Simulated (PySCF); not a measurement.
# The cost of calculations on C10H24Si4

C10H24Si4 has 38 atoms, and is taken here as neutral and with spin multiplicity 1. An NMR calculation at the PBE0/pcSseg-1 level (386 basis functions) finished in 1.9 min in PySCF, on 2 threads of an Intel Xeon 6975P-C (Granite Rapids).

Neighbour distances: Si–C 1.88 to 1.89 Å, C–H 1.10 Å. NMR calculations, run with PySCF 2.14.0 (with in-house routines). Settings: pcSseg-1 (386 functions); density fitting. Hardware for each run: 2 threads of an Intel Xeon 6975P-C (Granite Rapids).

| Method | Mean C shielding (ppm) | Mean H shielding (ppm) | HOMO–LUMO gap (eV) | Wall time | Notes |
| --- | --- | --- | --- | --- | --- |
| PBE0 | 179.9 | 31.45 | 8.22 | 1.9 min | also fields on a grid |
| ωB97X-D | 180.8 | 31.61 | 11.79 | 2.1 min |  |

No cost ratio is given, since the runs differ in settings.

Each time is the wall time of a single run on a host shared with other jobs, which makes it rough. Results belong to these settings; their convergence is not shown here.
